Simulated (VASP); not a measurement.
# Timings for NiS4: RPBE and r²SCAN

The system is a crystal of composition NiS4. A run at the r²SCAN level (10 atoms, 4×4×4 k mesh) needed 16 min in VASP, with 1 MPI rank on a virtual AMD Turin.

Cell: 10 atoms, space group I4_1/amd, edges of 6.269 Å, angles of 106.6°, 106.6° and 115.5°, 18.81 Å³ per atom. Single points with forces and stress, run with VASP 6.6.1. Settings: plane waves to 520 eV with PAW (Ni, S); a 4×4×4 k mesh; no spin polarisation. Each run used 1 MPI rank on a virtual AMD Turin.

| Method | Gap (eV) | Pressure (GPa) | Largest force (eV/Å) | Wall time | Notes |
| --- | --- | --- | --- | --- | --- |
| RPBE | none | −6.6 | 0.616 | 6.7 min |  |
| r²SCAN | none | −10.3 | 0.787 | 16 min | also fields on a grid |

No cost ratio is given, since the runs differ in settings. The forces show that the atoms are well away from equilibrium. The time of r²SCAN includes a first step with PBE, which took 4.6 min. A busy host probably lengthened the runs of RPBE and r²SCAN.

Each step of the r²SCAN run was launched with `mpirun -np 1 vasp_std > vasp.out`.

Times are wall-clock times, each measured once on a shared host, where other jobs can slow it. The results hold for the settings shown, and need not be converged.
